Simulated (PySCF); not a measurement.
# C4H5FN at 2 levels of theory: results, times and hardware

C4H5FN (SMILES CC(F)C=C=[N-]) has 11 atoms, and is taken here with a charge of −1 and with spin multiplicity 1. An NMR calculation at the PBE0/pcSseg-1 level (127 basis functions) needed 8.0 s in PySCF, on 1 thread of an Arm Neoverse V1. Every run below took under a minute.

Neighbour distances: C–F 1.51 Å, C–N 1.18 Å, C–C 1.39 to 1.52 Å, C–H 1.10 Å. NMR calculation, computed with PySCF 2.14.0 (with in-house routines). Settings: pcSseg-1 (127 functions); density fitting. PBE0 took 8.0 s on 1 thread of an Arm Neoverse V1. Result: mean C shielding 110.6 ppm, mean H shielding 29.39 ppm, HOMO–LUMO gap 5.64 eV.

The geometry is the same as above. Single point, computed with PySCF 2.14.0 (with in-house routines). Settings: ma-def2-TZVP (240 functions); density fitting. ωB97X-D3(BJ) took 12 s on 1 thread of an Arm Neoverse V1. Result: energy −310.25677 hartree, HOMO–LUMO gap 6.60 eV.

Each time is the wall time of a single run on a host shared with other jobs, which makes it rough. Results belong to these settings; their convergence is not shown here.
